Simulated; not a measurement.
# Timings for C4H2Na2: PBE, PBE0 and more

C4H2Na2 has 8 atoms, and is taken here as neutral and with spin multiplicity 3, which need not be its ground state. A run at the PBE0-D4/def2-TZVP level (200 basis functions) took 34 s, on 4 threads of an Intel Xeon at 2.5 GHz.

Neighbour distances: Na–Na 3.06 Å, Na–C 2.39 to 2.78 Å, C–C 1.24 Å, C–H 1.08 Å. Single points, run with an electronic-structure code. Settings: def2-TZVP (200 functions); unrestricted; no search from other starts. Each one ran with 4 threads of an Intel Xeon at 2.5 GHz.
- PBE-D4 (started from an earlier run): 30 s; energy −477.56792 hartree
- r²SCAN-D4 (started from an earlier run): 40 s; energy −477.84048 hartree
- PBE0-D4: 34 s; energy −477.58532 hartree

No ratio to PBE-D4 is drawn for r²SCAN-D4 or PBE0-D4, because of different settings or a start from an earlier run.

The PBE0-D4 run was launched with `dft run in.yaml --threads 4 --pin off --events-out ev --progress --plain --max-ram 3916MiB`.

Times are wall-clock times, each measured once on a shared host, where other jobs can slow it. The times of the program are those of a development build of December 2026. Results belong to these settings; their convergence is not shown here.
